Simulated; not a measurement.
# What PBE and HSE06 cost for HfSi127C128

The system is a supercell of composition HfSi127C128. A run at the HSE06 level (256 atoms, 1×1×1 shifted k mesh) took 4.5 min, on one NVIDIA GB300 GPU and 8 threads of an Arm Neoverse V2.

Cell: 256 atoms, edges of 12.312, 10.663 and 20.152 Å, angles of 90°, 10.33 Å³ per atom. Single points with forces, populations and analysis of states, computed with an electronic-structure code. Settings: a 1×1×1 shifted k mesh; no spin polarisation; symmetry off.

| Method | Basis | Gap (eV) | Largest force (eV/Å) | Wall time | Hardware |
| --- | --- | --- | --- | --- | --- |
| LDA | PAW, 420 eV | 2.54 | 0.076 | 24 s | 1 × NVIDIA H100 + 4 threads, AMD EPYC 7R13 (Zen 3) |
| PBE | PAW, 420 eV | 2.60 | 0.099 | 20 s | 1 × NVIDIA H100 + 4 threads, AMD EPYC 7R13 (Zen 3) |
| r²SCAN | PAW, 500 eV | 2.99 | 0.076 | 30 s | 1 × NVIDIA H100 + 4 threads, AMD EPYC 7R13 (Zen 3) |
| HSE06 | PAW, 420 eV | 3.54 | 0.117 | 4.5 min | 1 × NVIDIA GB300 + 8 threads, Arm Neoverse V2 |
| PBE0 | PAW, 420 eV | 4.27 | 0.120 | 6.4 min | 1 × NVIDIA H100 + 4 threads, AMD EPYC 7R13 (Zen 3) |

No ratio to PBE is drawn for r²SCAN, HSE06 or PBE0, because of different hardware or settings or a GPU on a shared host. The gap is 0.94 eV wider with HSE06 than with PBE.

The HSE06 run was launched with `dft run in.yaml --threads 8 --pin off --max-ram 118750MiB --runs-dir r --events-out ev --progress --plain --backend cuda --devices 0,`.

Each time is the wall time of a single run on a host shared with other jobs, which makes it rough. Other jobs may have used the GPU too. The times of the program are those of a development build of December 2026. Gaps lie between the cell's highest filled and lowest empty level on the k mesh. Results belong to these settings; their convergence is not shown here.
